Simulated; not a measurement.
# The cost of calculations on C2H4BN

C2H4BN has 8 atoms, and is taken here with a charge of +1 and with spin multiplicity 2. A run at the MP2/def2-QZVPP level (348 basis functions) needed 61 s, on 2 threads of an Arm Neoverse V1. Every run below took under five minutes.

Neighbour distances include: C–N 1.23 to 1.59 Å, C–C 1.48 Å, B–C 1.52 Å, C–H 1.08 to 1.09 Å. Single points, computed with an electronic-structure code. Settings: unrestricted. Each one ran with 2 threads of an Arm Neoverse V1.

| Method | Basis | Energy (hartree) | Correlation energy (hartree) | Wall time | Notes |
| --- | --- | --- | --- | --- | --- |
| PBE-D4 | def2-TZVPP (180 functions) | −157.57684 | – | 9.5 s |  |
| r²SCAN-D4 | def2-TZVPP (180 functions) | −157.68695 | – | 22 s |  |
| B3LYP-D4 | def2-TZVPP (180 functions) | −157.79596 | – | 13 s |  |
| PBE0-D4 | def2-TZVPP (180 functions) | −157.58631 | – | 12 s |  |
| ωB97M-V | def2-TZVPP (180 functions) | −157.71359 | – | 39 s |  |
| B2PLYP | def2-TZVPP (180 functions) | −157.64287 | – | 17 s | 4 frozen orbitals |
| MP2 | def2-TZVPP (180 functions) | −157.35827 | −0.54784 | 9.0 s | 4 frozen orbitals |
| MP2 | def2-QZVPP (348 functions) | −157.40225 | −0.58468 | 61 s | 4 frozen orbitals |

No ratio to PBE-D4/def2-TZVPP is drawn for the higher levels, because of different settings or searches for a lower state.

The MP2/def2-QZVPP run was launched with `dft run in.yaml --threads 2 --pin off --events-out ev --progress --plain --max-ram 4352MiB`.

Each time is the wall time of a single run on a shared host, where other jobs can slow it. The program was a development build of December 2026, and later builds may differ in speed. Unless noted, its times include a search for a lower state from other starts. Results belong to these settings; their convergence is not shown here.
